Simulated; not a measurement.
# CH2ClGe at 2 levels of theory: results, times and hardware

CH2ClGe (SMILES Cl[C+]=[GeH2]) has 5 atoms, and is taken here with a charge of +1 and with spin multiplicity 1. A run at the r²SCAN-D4/def2-SVP level (74 basis functions) needed 1.3 s, on 1 thread of an Intel Xeon 6975P-C (Granite Rapids). Every run below took under ten seconds.

Neighbour distances: Ge–C 1.84 Å, C–Cl 1.54 Å, Ge–H 1.52 to 1.53 Å. Single points, run with an electronic-structure code. Hardware for each run: 1 thread of an Intel Xeon 6975P-C (Granite Rapids).
- r²SCAN-D4 (def2-SVP, 74 functions; no search from other starts): 1.3 s; energy −2575.57206 hartree, HOMO–LUMO gap 1.59 eV
- HF (STO-3G, 34 functions): 0.18 s; energy −2544.48755 hartree

No cost ratio is given, since the runs differ in settings.

The r²SCAN-D4/def2-SVP run was launched with `dft run input.yaml --threads 1 --pin off --max-ram 2610MiB --events-out events.jsonl --progress --plain --runs-dir runs`.

Times are wall-clock times, each measured once on a shared host, where other jobs can slow it. The times of the program are those of a development build of December 2026. Unless noted, its times include a search for a lower state from other starts. The results hold for the settings shown, and need not be converged.
